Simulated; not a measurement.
The cost of calculations on CHB2Si

CHB2Si (SMILES [Si]B1[B][CH]1) has 5 atoms, and is taken here as neutral and with spin multiplicity 2. A run at the r²SCAN-D4/def2-SVP level (65 basis functions) finished in 2.6 s, on 1 thread of an Intel Xeon 6975P-C (Granite Rapids). Every run below took under ten seconds.

Neighbour distances: B–Si 1.92 Å, B–C 1.42 to 1.53 Å, B–B 1.56 Å, C–H 1.08 Å. Single points, computed with an electronic-structure code. Settings: unrestricted. Each one ran with 1 thread of an Intel Xeon 6975P-C (Granite Rapids).

Method     Basis                    Energy (hartree)  Wall time  Notes
r²SCAN-D4  def2-SVP (65 functions)  −377.44335        2.6 s      no search from other starts
HF         STO-3G (25 functions)    −372.06922        0.46 s

No ratio is drawn from the two times, since the runs differ in settings. ⟨S²⟩ of the unrestricted determinant reaches 1.12, against 0.75 for a pure spin state.

The r²SCAN-D4/def2-SVP run was launched with:
    dft run input.yaml --threads 1 --pin off --max-ram 2610MiB --events-out events.jsonl --progress --plain --runs-dir runs

Each time is the wall time of a single run on a host shared with other jobs, which makes it rough. The times of the program are those of a development build of December 2026. Unless noted, its times include a search for a lower state from other starts. The results hold for the settings shown, and need not be converged.
